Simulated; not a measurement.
# How long does r²SCAN take for Li5GeP3?

The system is a crystal of composition Li5GeP3. A run at the r²SCAN level (18 atoms, 6×6×4 k mesh) took 2.2 min, on 1 thread of an Arm Neoverse V2.

Cell: 18 atoms, space group C2/c, edges of 7.137, 7.137 and 8.340 Å, angles of 106.9°, 106.9° and 48.5°, 16.75 Å³ per atom. Single points with forces, stress, populations and field gradients, computed with an electronic-structure code. Settings: a 6×6×4 k mesh; no spin polarisation. Each run used 1 thread of an Arm Neoverse V2.

| Method | Basis | Gap (eV) | Pressure (GPa) | Largest force (eV/Å) | Wall time | Notes |
| --- | --- | --- | --- | --- | --- | --- |
| PBE | PAW, 420 eV | none | −0.2 | 0.109 | 75 s | also fields on a grid |
| r²SCAN | PAW, 500 eV | none | −0.9 | 0.284 | 2.2 min |  |

No cost ratio is given, since the runs differ in settings.

The r²SCAN run was launched with `dft run input.yaml --threads 1 --pin off --max-ram 2560MiB --backend cpu --events-out ev --progress --plain --runs-dir out`.

Each time is the wall time of a single run on a shared host, where other jobs can slow it. The times of the program are those of a development build of December 2026. The results hold for the settings shown, and need not be converged.
